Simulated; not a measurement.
# The cost of calculations on C3H6GeOSi

C3H6GeOSi (SMILES C#C[SiH2][GeH2][CH]=O) has 12 atoms, and is taken here as neutral and with spin multiplicity 1. A run at the CCSD(T)/def2-SVP level (136 basis functions) took 30 s, on 2 threads of an Intel Xeon Platinum 8259CL (Cascade Lake).

Neighbour distances include: Ge–Si 2.40 Å, Ge–C 2.02 Å, Si–C 1.84 Å, C–O 1.20 Å. Single points, run with an electronic-structure code. Each one ran with 2 threads of an Intel Xeon Platinum 8259CL (Cascade Lake).
- MP2 (def2-TZVPP, 298 functions; 18 frozen orbitals): 15 s; energy −2557.33001 hartree, correlation energy −1.06346 hartree
- CCSD(T) (def2-SVP, 136 functions; 18 frozen orbitals): 30 s; energy −2556.63707 hartree, correlation energy −0.96345 hartree

No ratio is drawn from the two times, since the runs differ in settings.

Another geometry was used too. Neighbour distances include: Ge–Si 2.36 Å, Ge–C 2.00 Å, Si–C 1.85 Å, C–O 1.20 Å. Single point, run with an electronic-structure code. Settings: def2-SVP (136 functions); no search from other starts. r²SCAN-D4 took 3.6 s on 2 threads of an Intel Xeon Platinum 8259CL (Cascade Lake). Result: energy −2558.91377 hartree, HOMO–LUMO gap 3.36 eV.

The CCSD(T)/def2-SVP run was launched with `dft run input.yaml --threads 2 --pin off --max-ram 5220MiB --events-out events.jsonl --progress --plain --runs-dir runs`.

Each time is the wall time of a single run on a host shared with other jobs, which makes it rough. The program was a development build of December 2026, and later builds may differ in speed. Unless noted, its times include a search for a lower state from other starts. The results hold for the settings shown, and need not be converged.
